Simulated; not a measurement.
# What PBE and CCSD(T) cost for CH5Al2

CH5Al2 has 8 atoms, and is taken here as neutral and with spin multiplicity 2. A run at the CCSD(T)/def2-TZVPP level (185 basis functions) took 7.7 min, on 2 threads of an Arm Neoverse V2. Every run below took under ten minutes.

Neighbour distances: Al–Al 2.50 Å, Al–C 1.96 Å, Al–H 1.59 Å, C–H 1.09 to 1.10 Å. Single points, run with an electronic-structure code. Settings: def2-TZVPP (185 functions); unrestricted. Each one ran with 2 threads of an Arm Neoverse V2.

| Method | Energy (hartree) | Correlation energy (hartree) | Wall time | Notes |
| --- | --- | --- | --- | --- |
| PBE-D4 | −525.61289 | – | 3.3 s |  |
| r²SCAN-D4 | −525.86293 | – | 7.5 s |  |
| B3LYP-D4 | −526.00433 | – | 4.1 s |  |
| PBE0-D4 | −525.66689 | – | 4.1 s |  |
| ωB97M-V | −525.86753 | – | 14 s |  |
| CCSD(T) | −524.97227 | −0.37577 | 7.7 min | 11 frozen orbitals |

No ratio to PBE-D4 is drawn for the higher levels, because of different settings or searches for a lower state.

The CCSD(T) run was launched with `dft run in.yaml --threads 2 --pin off --events-out ev --progress --plain --max-ram 4352MiB`.

Times are wall-clock times, each measured once on a host shared with other jobs, which makes it rough. The times of the program are those of a development build of December 2026. Unless noted, its times include a search for a lower state from other starts. The results hold for the settings shown, and need not be converged.
